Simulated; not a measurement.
# What r²SCAN and CCSD(T) cost for SnNH2O

SnNH2O (SMILES O[NH][Sn]) has 5 atoms, and is taken here as neutral and with spin multiplicity 2. A run at the CCSD(T)/def2-SVP level (64 basis functions) finished in 6.3 s, on 1 thread of an AMD EPYC 9R45 (Zen 5). Every run below took under ten seconds.

Neighbour distances: Sn–N 2.05 Å, N–O 1.39 Å, O–H 0.97 Å, N–H 1.02 Å. Single points, computed with an electronic-structure code. Settings: unrestricted; core potential. Hardware for each run: 1 thread of an AMD EPYC 9R45 (Zen 5).

| Method | Basis | Energy (hartree) | Correlation energy (hartree) | Wall time | Notes |
| --- | --- | --- | --- | --- | --- |
| MP2 | def2-TZVPP (140 functions) | −344.55474 | −0.74146 | 4.5 s | 6 frozen orbitals |
| CCSD(T) | def2-SVP (64 functions) | −344.11461 | −0.47322 | 6.3 s | 6 frozen orbitals |

No ratio is drawn from the two times, since the runs differ in settings.

Another geometry was used too. Neighbour distances: Sn–N 2.04 Å, N–O 1.44 Å, O–H 0.97 Å, N–H 1.02 Å. Single point, computed with an electronic-structure code. Settings: def2-SVP (64 functions); unrestricted; no search from other starts; core potential. r²SCAN-D4 took 1.2 s on 1 thread of an AMD EPYC 9R45 (Zen 5). Result: energy −345.30539 hartree.

The CCSD(T)/def2-SVP run was launched with `dft run input.yaml --threads 1 --pin off --max-ram 2610MiB --events-out events.jsonl --progress --plain --runs-dir runs`.

Times are wall-clock times, each measured once on a host shared with other jobs, which makes it rough. The times of the program are those of a development build of December 2026. Unless noted, its times include a search for a lower state from other starts. The results hold for the settings shown, and need not be converged.
